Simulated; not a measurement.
# What PBE and r²SCAN cost for LiRh2Pb

The system is a crystal of composition LiRh2Pb. A relaxation of cell and atoms at the r²SCAN level (4 atoms, 12×12×12 k mesh) needed 1.8 min, on 1 thread of an Arm Neoverse V1. Every run below took under five minutes.

Starting cell: 4 atoms, space group Fm-3m, edges of 4.476 Å, angles of 60°, 15.85 Å³ per atom. Relaxations of cell and atoms, run with an electronic-structure code. Settings: a 12×12×12 k mesh; no spin polarisation.

| Method | Basis | Relaxed volume (Å³/atom) | Gap (eV) | Wall time | Hardware |
| --- | --- | --- | --- | --- | --- |
| PBE | PAW, 420 eV | 15.83 | none | 31 s | 1 thread, Arm Neoverse V2 |
| r²SCAN | PAW, 500 eV | 15.39 | none | 1.8 min | 1 thread, Arm Neoverse V1 |

No ratio is drawn from the two times, since the runs differ in hardware and settings.

The r²SCAN run was launched with `dft run input.yaml --threads 1 --pin off --max-ram 2560MiB --backend cpu --events-out ev --progress --plain --runs-dir out`.

Each time is the wall time of a single run on a host shared with other jobs, which makes it rough. The times of the program are those of a development build of December 2026. Results belong to these settings; their convergence is not shown here.
